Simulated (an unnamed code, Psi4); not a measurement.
# Timings for C3N: HF, CCSD and more

C3N (SMILES [C]#CC#N) has 4 atoms, and is taken here as neutral and with spin multiplicity 4, which need not be its ground state. A run at the CCSD/def2-SVPD level (80 basis functions) needed 38 s in Psi4, on 1 thread of an Intel Xeon Platinum 8375C (Ice Lake).

Neighbour distances: C–N 1.15 Å, C–C 1.20 to 1.37 Å. Single points, run with Psi4 1.11. Settings: def2-SVPD (80 functions); unrestricted. Hardware for each run: 1 thread of an Intel Xeon Platinum 8375C (Ice Lake).

| Method | Energy (hartree) | Correlation energy (hartree) | Dipole (D) | Wall time | Notes |
| --- | --- | --- | --- | --- | --- |
| HF | −167.61769 | – | 3.65 | 4.2 s | also forces |
| MP2 | −168.05184 | −0.43416 | – | 4.2 s | 4 frozen orbitals |
| CCSD | −168.09310 | −0.47541 | – | 38 s | 4 frozen orbitals |

With matching settings and hardware, CCSD took about 9.1 times as long as MP2. ⟨S²⟩ of the unrestricted determinant reaches 3.95, against 3.75 for a pure spin state. MP2 gives 91 % of the correlation energy of CCSD. The T1 diagnostic reaches 0.057, so coupled cluster is less dependable here than usual.

Another geometry was used too. Neighbour distances: C–N 1.16 Å, C–C 1.22 to 1.38 Å. Single point, computed with the unnamed code. Settings: def2-TZVPD (148 functions); unrestricted. PBE0 result: energy −168.55653 hartree.

The CCSD/def2-SVPD run was launched with `psi4 --qcschema input.json -n 1 --memory 1600MB`.

Times are wall-clock times, each measured once on a host shared with other jobs, which makes it rough. The unnamed code was a development build of December 2026. The results hold for the settings shown, and need not be converged.
